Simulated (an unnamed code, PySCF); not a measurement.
# C3H2FN2 at 5 levels of theory: results, times and hardware

C3H2FN2 (SMILES Fc1ncc[n-]1) has 8 atoms, and is taken here with a charge of −1 and with spin multiplicity 1. A run at the CCSD(T)/def2-SVPD level (139 basis functions) took 9.6 s in the unnamed code, on 2 threads of an AMD EPYC 9R45 (Zen 5).

Neighbour distances: C–F 1.37 Å, C–N 1.32 to 1.37 Å, C–C 1.37 Å, C–H 1.08 Å. NMR calculations, computed with PySCF 2.14.0 (with in-house routines). Settings: density fitting. Each run used 1 thread of an Arm Neoverse V2.

| Method | Basis | Mean C shielding (ppm) | Mean H shielding (ppm) | HOMO–LUMO gap (eV) | Notes |
| --- | --- | --- | --- | --- | --- |
| PBE | ANO-RCC-VDZP (94 functions) | 56.1 | 25.21 | 4.51 | continuum solvent, chloroform |
| PBE0 | pcSseg-1 (112 functions) | 49.6 | 25.50 | 7.23 | also field gradients |

Another geometry was used too. Neighbour distances: C–F 1.37 Å, C–N 1.33 to 1.38 Å, C–C 1.39 Å, C–H 1.09 Å. Single points, run with the unnamed code. Each run used 2 threads of an AMD EPYC 9R45 (Zen 5).

| Method | Basis | Energy (hartree) | Correlation energy (hartree) | Wall time | Notes |
| --- | --- | --- | --- | --- | --- |
| MP2 | def2-TZVPPD (259 functions) | −324.37031 | −1.13689 | 2.7 s | 6 frozen orbitals |
| CCSD(T) | def2-SVPD (139 functions) | −323.86939 | −0.99948 | 9.6 s | 6 frozen orbitals |

No ratio is drawn from the two times, since the runs differ in settings.

Neighbour distances: C–F 1.37 Å, C–N 1.32 to 1.37 Å, C–C 1.37 Å, C–H 1.08 Å. Single point, computed with the unnamed code. Settings: def2-SVPD (139 functions); no search from other starts. r²SCAN-D4 took 0.70 s on 2 threads of an AMD EPYC 9R45 (Zen 5). Result: energy −324.51006 hartree, HOMO–LUMO gap 5.35 eV.

The highest filled level lies above zero in at least one run, where the extra charge is then held only by the finite basis.

The CCSD(T)/def2-SVPD run was launched with `dft run input.yaml --threads 2 --pin off --max-ram 5220MiB --events-out events.jsonl --progress --plain --runs-dir runs`.

Each time is the wall time of a single run on a shared host, where other jobs can slow it. The unnamed code was a development build of December 2026, and later builds may differ in speed. Unless noted, its times include a search for a lower state from other starts. The results hold for the settings shown, and need not be converged.
